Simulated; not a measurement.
PtS3: results and run times by method

PtS3 has 4 atoms, and is taken here as neutral and with spin multiplicity 3, which need not be its ground state. A run at the PBE0-D4/def2-TZVPD level (181 basis functions) took 11 s, on 2 threads of an Arm Neoverse V2. Every run below took under a minute.

Neighbour distances: Pt–S 2.14 to 2.42 Å, S–S 2.08 Å. Single points, run with an electronic-structure code. Settings: def2-TZVPD (181 functions); unrestricted; no search from other starts; core potential. Hardware for each run: 2 threads of an Arm Neoverse V2.

Method     Energy (hartree)  Wall time  Notes
PBE-D4     −1313.57873       5.5 s      started from an earlier run
r²SCAN-D4  −1313.99703       15 s       started from an earlier run
PBE0-D4    −1313.58762       11 s

No ratio to PBE-D4 is drawn for r²SCAN-D4 or PBE0-D4, because of different settings or a start from an earlier run.

The PBE0-D4 run was launched with:
    dft run in.yaml --threads 2 --pin off --events-out ev --progress --plain --max-ram 4352MiB

Each time is the wall time of a single run on a host shared with other jobs, which makes it rough. The program was a development build of December 2026, and later builds may differ in speed. The results hold for the settings shown, and need not be converged.
